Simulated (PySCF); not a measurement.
# C7H13F: results and run times by method

C7H13F (SMILES CC1CCC(F)C1C) has 21 atoms, and is taken here as neutral and with spin multiplicity 1. An NMR calculation at the PBE0/pcSseg-1 level (201 basis functions) finished in 26 s in PySCF, on 1 thread of an Arm Neoverse V2. Every run below took under a minute.

Neighbour distances: C–F 1.39 Å, C–C 1.52 to 1.54 Å, C–H 1.10 to 1.11 Å. TDDFT calculation with polarisability, run with PySCF 2.14.0 (with in-house routines). Settings: def2-SVPD (267 functions); density fitting; continuum solvent, cyclohexane. ωB97X-D (6 singlets) took 57 s on 1 thread of an Arm Neoverse V2. Result: lowest singlet excitation 8.79 eV, HOMO–LUMO gap 12.84 eV.

The geometry is the same as above. NMR calculation, run with PySCF 2.14.0 (with in-house routines). Settings: pcSseg-1 (201 functions); density fitting; continuum solvent, water. PBE0 took 26 s on 1 thread of an Arm Neoverse V2. Result: mean C shielding 143.7 ppm, mean H shielding 29.72 ppm, HOMO–LUMO gap 10.02 eV.

Each time is the wall time of a single run on a host shared with other jobs, which makes it rough. Results belong to these settings; their convergence is not shown here.
